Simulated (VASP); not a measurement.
What PBE and HSE06 cost for HoBi

The system is a crystal of composition HoBi. A run at the HSE06 level (2 atoms, 4×4×4 k mesh) finished in 33 min in VASP, with 4 MPI ranks on an Intel Xeon Platinum 8488C (Sapphire Rapids).

Cell: 2 atoms, space group Fm-3m, edges of 4.404 Å, angles of 60°, 30.20 Å³ per atom. Single points, computed with VASP 6.6.1.

Method  Basis                   k mesh  Gap (eV)  Pressure (GPa)  Net moment (μB)  Wall time  Hardware                                                  Notes
PBE     PAW (Bi_d, Ho), 520 eV  6×6×6   none      4.2             3.71             2.8 min    1 MPI rank, Intel Xeon Platinum 8488C (Sapphire Rapids)   spin-polarised; also populations and fields on a grid
PBEsol  PAW (Bi_d, Ho), 600 eV  6×6×6   none      0.8             –                61 s       1 MPI rank, Intel Xeon Platinum 8488C (Sapphire Rapids)   no spin polarisation; also fields on a grid
r²SCAN  PAW (Bi_d, Ho), 800 eV  6×6×6   none      2.7             3.94             8.0 min    1 MPI rank, Intel Xeon Platinum 8559C (Emerald Rapids)    spin-polarised; also populations
HSE06   PAW (Bi_d, Ho), 520 eV  4×4×4   none      1.9             4.00             33 min     4 MPI ranks, Intel Xeon Platinum 8488C (Sapphire Rapids)  spin-polarised; also populations and fields on a grid
PBE0    PAW (Bi_d, Ho), 520 eV  4×4×4   none      2.2             4.00             19 min     4 MPI ranks, Intel Xeon 6975P-C (Granite Rapids)          spin-polarised; also populations

No ratio to PBE is drawn for r²SCAN, HSE06 or PBE0, since the runs differ in hardware and settings. The times of r²SCAN, HSE06 and PBE0 include a first step with PBE, which took 2.0 min, 44 s and 24 s.

The starting cell is the same as above. Relaxations of cell and atoms, computed with VASP 6.6.1. Settings: a 12×12×12 k mesh.

Method  Basis                   Relaxed volume (Å³/atom)  Gap (eV)  Net moment (μB)  Wall time  Hardware                                                 Notes
PBEsol  PAW (Bi_d, Ho), 600 eV  30.73                     none      –                11 min     1 MPI rank, Intel Xeon Platinum 8488C (Sapphire Rapids)  no spin polarisation
r²SCAN  PAW (Bi_d, Ho), 800 eV  31.59                     none      3.91             4.6 h      1 MPI rank, Intel Xeon                                   spin-polarised; also populations

No ratio is drawn from the two times, since the runs differ in hardware and settings. The time of r²SCAN includes a first relaxation with PBE, which took 2.6 h.

Each step of the HSE06 run was launched with:
    mpirun -np 4 vasp_std > vasp.out

Times are wall-clock times, each measured once on a host shared with other jobs, which makes it rough. Some runs may not have reached the lowest state. The results hold for the settings shown, and need not be converged.
